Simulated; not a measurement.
Ta23BO59: results and run times by method

The system is a supercell of composition Ta23BO59 with a charge of −1 per cell. A run at the r²SCAN level (83 atoms, 1×1×1 k mesh) needed 7.1 s, on one NVIDIA H100 GPU and 4 threads of an AMD EPYC 7R13 (Zen 3). Every run below took under a minute.

Cell: 83 atoms, edges of 13.272, 13.272 and 10.709 Å, angles of 90°, 90° and 50.9°, 17.63 Å³ per atom. Single points with forces, run with an electronic-structure code. Settings: spin-polarised; total moment held. Each run used one NVIDIA H100 GPU and 4 threads of an AMD EPYC 7R13 (Zen 3).

Method  Basis                         k mesh         Gap (eV)  Largest force (eV/Å)  Net moment (μB)  Wall time  Notes
PBEsol  PAW (an earlier set), 420 eV  2×2×2 shifted  0.02      0.146                 1.00             35 s       started from an earlier run; also populations, field gradients and analysis of states
r²SCAN  PAW (an earlier set), 500 eV  1×1×1          0.17      0.310                 1.00             7.1 s

No cost ratio is given, since the runs differ in settings.

Times are wall-clock times, each measured once on a shared host, where other jobs can slow it. Other jobs may have used the GPU too. The times of the program are those of a development build of December 2026. With spin, its times can include a search for a lower state. Gaps lie between the cell's highest filled and lowest empty level on the k mesh. Results belong to these settings; their convergence is not shown here.
